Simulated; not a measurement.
The cost of calculations on CH2FNO

CH2FNO has 6 atoms, and is taken here with a charge of −1 and with spin multiplicity 2. A run at the B2GP-PLYP/x2c-TZVPPall level (152 basis functions) finished in 53 s, on 2 threads of an Arm Neoverse V2. Every run below took under a minute.

Neighbour distances include: C–F 1.33 Å, C–O 1.32 Å, C–N 1.25 Å, O–H 0.97 Å. Single points, run with an electronic-structure code. Settings: unrestricted. Hardware for each run: 2 threads of an Arm Neoverse V2.

Method     Basis                         Energy (hartree)  Wall time  Notes
r²SCAN-D4  6-31++G** (84 functions)      −268.98334        10 s
B2GP-PLYP  x2c-TZVPPall (152 functions)  −269.11202        53 s       4 frozen orbitals

No cost ratio is given, since the runs differ in settings.

The B2GP-PLYP/x2c-TZVPPall run was launched with:
    dft run in.yaml --threads 2 --pin off --events-out ev --progress --plain --max-ram 4352MiB

Each time is the wall time of a single run on a shared host, where other jobs can slow it. The times of the program are those of a development build of December 2026. Unless noted, its times include a search for a lower state from other starts. Results belong to these settings; their convergence is not shown here.
